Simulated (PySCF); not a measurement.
# The cost of calculations on C2H9ClGe2

C2H9ClGe2 (SMILES Cl[CH2][GeH2][CH2][GeH3]) has 14 atoms, and is taken here as neutral and with spin multiplicity 1. An NMR calculation at the PBE0/pcSseg-1 level (185 basis functions) needed 28 s in PySCF, on 1 thread of an Arm Neoverse V1. Every run below took under a minute.

Neighbour distances: Ge–C 1.97 to 1.98 Å, C–Cl 1.78 Å, Ge–H 1.49 to 1.51 Å, C–H 1.09 Å. NMR calculations, computed with PySCF 2.14.0 (with in-house routines). Settings: pcSseg-1 (185 functions); density fitting. Each run used 1 thread of an Arm Neoverse V1.

| Method | Mean C shielding (ppm) | Mean H shielding (ppm) | HOMO–LUMO gap (eV) | Wall time | Notes |
| --- | --- | --- | --- | --- | --- |
| PBE | 168.4 | 28.42 | 6.15 | 19 s | continuum solvent, methanol |
| PBE0 | 176.1 | 28.71 | 8.34 | 28 s | also field gradients |

No cost ratio is given, since the runs differ in settings.

Times are wall-clock times, each measured once on a shared host, where other jobs can slow it. Results belong to these settings; their convergence is not shown here.
